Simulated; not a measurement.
# How long does CCSD(T) take for AlSi2NH8?

AlSi2NH8 (SMILES [SiH3][NH][AlH][SiH3]) has 12 atoms, and is taken here as neutral and with spin multiplicity 1. A run at the CCSD(T)/def2-SVP level (108 basis functions) took 5.7 s, on 2 threads of an Arm Neoverse V1. Every run below took under ten seconds.

Neighbour distances include: Al–Si 2.45 Å, Si–N 1.74 Å, Al–N 1.79 Å, Si–H 1.50 Å. Single points, computed with an electronic-structure code. Hardware for each run: 2 threads of an Arm Neoverse V1.
- MP2 (def2-TZVPP, 269 functions; 16 frozen orbitals): 6.6 s; energy −879.54287 hartree, correlation energy −0.54912 hartree
- CCSD(T) (def2-SVP, 108 functions; 16 frozen orbitals): 5.7 s; energy −879.15185 hartree, correlation energy −0.51820 hartree

No ratio is drawn from the two times, since the runs differ in settings.

Another geometry was used too. Neighbour distances include: Al–Si 2.41 Å, Si–N 1.74 Å, Al–N 1.80 Å, Si–H 1.46 to 1.48 Å. Single point, run with an electronic-structure code. Settings: def2-SVP (108 functions); no search from other starts. r²SCAN-D4 took 2.3 s on 2 threads of an Arm Neoverse V1. Result: energy −880.59041 hartree, HOMO–LUMO gap 4.62 eV.

The CCSD(T)/def2-SVP run was launched with `dft run input.yaml --threads 2 --pin off --max-ram 5220MiB --events-out events.jsonl --progress --plain --runs-dir runs`.

Times are wall-clock times, each measured once on a shared host, where other jobs can slow it. The program was a development build of December 2026, and later builds may differ in speed. Unless noted, its times include a search for a lower state from other starts. Results belong to these settings; their convergence is not shown here.
